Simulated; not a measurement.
# What PBE and PBE0 cost for Ge4O4

Ge4O4 has 8 atoms, and is taken here with a charge of −1 and with spin multiplicity 2. A run at the PBE0-D4/def2-SVP level (184 basis functions) needed 12 s, on 4 threads of an Arm Neoverse V2.

Neighbour distances: Ge–O 1.79 to 1.80 Å. Single points, computed with an electronic-structure code. Settings: def2-SVP (184 functions); unrestricted; no search from other starts. Each one ran with 4 threads of an Arm Neoverse V2.

| Method | Energy (hartree) | Wall time | Notes |
| --- | --- | --- | --- |
| PBE-D4 | −8606.36653 | 6.0 s | started from an earlier run |
| BHLYP-D4 | −8607.66675 | 13 s | started from an earlier run |
| PBE0-D4 | −8606.53137 | 12 s |  |

No ratio to PBE-D4 is drawn for BHLYP-D4 or PBE0-D4, because of different settings or a start from an earlier run. The highest filled level lies above zero in at least one run, where the extra charge is then held only by the finite basis.

The PBE0-D4 run was launched with `dft run in.yaml --threads 4 --pin off --events-out ev --progress --plain --max-ram 4787MiB`.

Times are wall-clock times, each measured once on a host shared with other jobs, which makes it rough. The times of the program are those of a development build of December 2026. The results hold for the settings shown, and need not be converged.
